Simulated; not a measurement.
# What PBE and CCSD(T) cost for CH7BO3

CH7BO3 has 12 atoms, and is taken here as neutral and with spin multiplicity 1. A run at the CCSD(T)/def2-TZVPP level (253 basis functions) took 28 s, on 8 threads of an AMD EPYC 9R45 (Zen 5). Every run below took under a minute.

Neighbour distances: B–O 1.37 Å, B–C 1.57 Å, O–H 0.96 to 0.97 Å, C–H 1.09 to 1.10 Å. No bond of normal length joins CH5BO2 and H2O, which come within 1.94 Å. The geometry need not be a minimum. Single points, run with an electronic-structure code. Each one ran with 8 threads of an AMD EPYC 9R45 (Zen 5).

| Method | Basis | Energy (hartree) | Correlation energy (hartree) | HOMO–LUMO gap (eV) | Wall time | Notes |
| --- | --- | --- | --- | --- | --- | --- |
| BLYP-D4 | def2-TZVPP (253 functions) | −293.03576 | – | – | 0.50 s |  |
| PBE-D4 | def2-TZVPP (253 functions) | −292.76260 | – | – | 0.50 s |  |
| B97M-V | def2-TZVPP (253 functions) | −293.04180 | – | – | 1.5 s |  |
| r²SCAN-D4 | def2-TZVPP (253 functions) | −292.94718 | – | – | 0.75 s |  |
| HF | STO-3G (32 functions) | −287.45567 | – | – | 0.10 s |  |
| B3LYP-D4 | def2-TZVPP (253 functions) | −293.12391 | – | – | 0.55 s |  |
| PBE0-D4 | def2-TZVPP (253 functions) | −292.77706 | – | 8.68 | 0.60 s |  |
| ωB97M-V | def2-TZVPP (253 functions) | −292.99113 | – | – | 1.4 s |  |
| PBE-QIDH | def2-TZVPP (253 functions) | −292.73724 | – | – | 1.1 s | 5 frozen orbitals |
| MP2 | def2-QZVPP (495 functions) | −292.59353 | −1.10063 | – | 4.3 s | 5 frozen orbitals |
| RPA@PBE | def2-TZVPP (253 functions) | −293.03463 | −1.60703 | – | 1.4 s | 5 frozen orbitals |
| CCSD(T) | def2-TZVPP (253 functions) | −292.56508 | −1.08647 | – | 28 s | 5 frozen orbitals |

On like hardware and at like settings, PBE-QIDH/def2-TZVPP took about 0.77 times as long as B97M-V/def2-TZVPP, RPA@PBE/def2-TZVPP about as long and CCSD(T)/def2-TZVPP about 19 times. A ratio under one can come from fewer iterations or a quieter host. No ratio to B97M-V/def2-TZVPP is drawn for B3LYP-D4/def2-TZVPP, PBE0-D4/def2-TZVPP or MP2/def2-QZVPP, because of different settings or a very short run.

The CCSD(T)/def2-TZVPP run was launched with `dft run in.yaml --threads 8 --pin off --events-out ev --progress --plain --max-ram 19148MiB`.

Times are wall-clock times, each measured once on a shared host, where other jobs can slow it. The program was a development build of December 2026, and later builds may differ in speed. Unless noted, its times include a search for a lower state from other starts. Results belong to these settings; their convergence is not shown here.
